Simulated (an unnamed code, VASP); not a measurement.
# Ti23O48 at 3 levels of theory: results, times and hardware

The system is a supercell of composition Ti23O48 with a charge of −2 per cell. A run at the HSE06 level (71 atoms, 1×1×1 shifted k mesh) finished in 34 s in the unnamed code, on one NVIDIA H100 GPU and 4 threads of an AMD EPYC 7R13 (Zen 3).

Cell: 71 atoms, edges of 9.183, 9.183 and 8.817 Å, angles of 90°, 10.47 Å³ per atom. Single points with forces, populations and analysis of states, run with the unnamed code. Settings: a 1×1×1 shifted k mesh; no spin polarisation; symmetry off. Each one ran with one NVIDIA H100 GPU and 4 threads of an AMD EPYC 7R13 (Zen 3).

| Method | Basis | Gap (eV) | Largest force (eV/Å) | Wall time | Notes |
| --- | --- | --- | --- | --- | --- |
| r²SCAN | PAW, 500 eV | 0.33 | 0.080 | 12 s |  |
| HSE06 | PAW, 420 eV | 0.55 | 0.492 | 34 s | also fields on a grid |

No cost ratio is given, since the runs differ in settings. At one k point in this cell, the results of HSE06 may be off.

The cell is the same as above. Single point with forces and stress, run with VASP 6.6.1. Settings: plane waves to 520 eV with PAW (O, Ti_sv); a 1×1×1 shifted k mesh; no spin polarisation; symmetry off. PBEsol result: largest force 0.121 eV/Å.

The HSE06 run was launched with `dft run in.yaml --threads 4 --pin off --max-ram 61750MiB --runs-dir r --events-out ev --progress --plain --backend cuda --devices 0, --max-vram 37GiB`.

Each time is the wall time of a single run on a shared host, where other jobs can slow it. Other jobs may have used the GPU too. The times of the unnamed code are those of a development build of December 2026. Gaps lie between the cell's highest filled and lowest empty level on the k mesh. The 1×1×1 mesh is coarse, and a denser one would cost more. Results belong to these settings; their convergence is not shown here.
